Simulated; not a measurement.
# YCl3 at 2 levels of theory: results, times and hardware

The system is a crystal of composition YCl3. A run at the r²SCAN level (8 atoms, 4×4×4 k mesh) took 36 s, on 1 thread of an Intel Xeon at 2.7 GHz, building on an earlier run. Every run below took under five minutes.

Cell: 8 atoms, space group P4/mbm, edges of 7.236, 7.236 and 5.288 Å, angles of 90°, 34.60 Å³ per atom. Single points, run with an electronic-structure code. Settings: a 4×4×4 k mesh; no spin polarisation. Hardware for each run: 1 thread of an Intel Xeon at 2.7 GHz.

| Method | Basis | Gap (eV) | Pressure (GPa) | Wall time | Notes |
| --- | --- | --- | --- | --- | --- |
| PBE | PAW, 420 eV | 4.00 | 0.0 | 2.7 min | also forces, stress, bands on a path, DOS, Bader charges, populations and fields on a grid |
| r²SCAN | PAW, 500 eV | 4.53 | – | 36 s | started from an earlier run; also analysis of states |

No cost ratio is given, since the runs differ in settings.

The r²SCAN run was launched with `dft run input.yaml --threads 1 --pin off --max-ram 2560MiB --backend cpu --events-out ev --progress --plain --runs-dir out`.

Times are wall-clock times, each measured once on a shared host, where other jobs can slow it. The times of the program are those of a development build of December 2026. Gaps are read on the k mesh, which can miss the band edges. The results hold for the settings shown, and need not be converged.
